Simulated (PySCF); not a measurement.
# How long does B3LYP take for C2H5FSSi2?

C2H5FSSi2 (SMILES C#C[SiH](F)S[SiH3]) has 11 atoms, and is taken here as neutral and with spin multiplicity 1. An NMR calculation at the B3LYP/pcSseg-1 level (148 basis functions) took 15 s in PySCF, on 1 thread of an Arm Neoverse V2. Every run below took under a minute.

Neighbour distances include: Si–S 2.12 to 2.16 Å, Si–F 1.62 Å, Si–C 1.82 Å, C–C 1.22 Å. NMR calculations, run with PySCF 2.14.0 (with in-house routines). Settings: pcSseg-1 (148 functions); density fitting. Each run used 1 thread of an Arm Neoverse V2.

| Method | Mean C shielding (ppm) | Mean H shielding (ppm) | HOMO–LUMO gap (eV) | Wall time |
| --- | --- | --- | --- | --- |
| BLYP | 83.8 | 26.90 | 4.89 | 16 s |
| PBE | 86.5 | 26.61 | 4.89 | 16 s |
| B3LYP | 85.3 | 26.99 | 6.56 | 15 s |
| LC-ωPBE | 87.9 | 26.98 | 11.90 | 21 s |
| PBE0 | 88.4 | 26.79 | 6.99 | 13 s |

At the same numerical settings on the same kind of machine, PBE0 took about 0.79 times as long as PBE. A ratio under one can come from fewer iterations or a quieter host.

Times are wall-clock times, each measured once on a host shared with other jobs, which makes it rough. The results hold for the settings shown, and need not be converged.
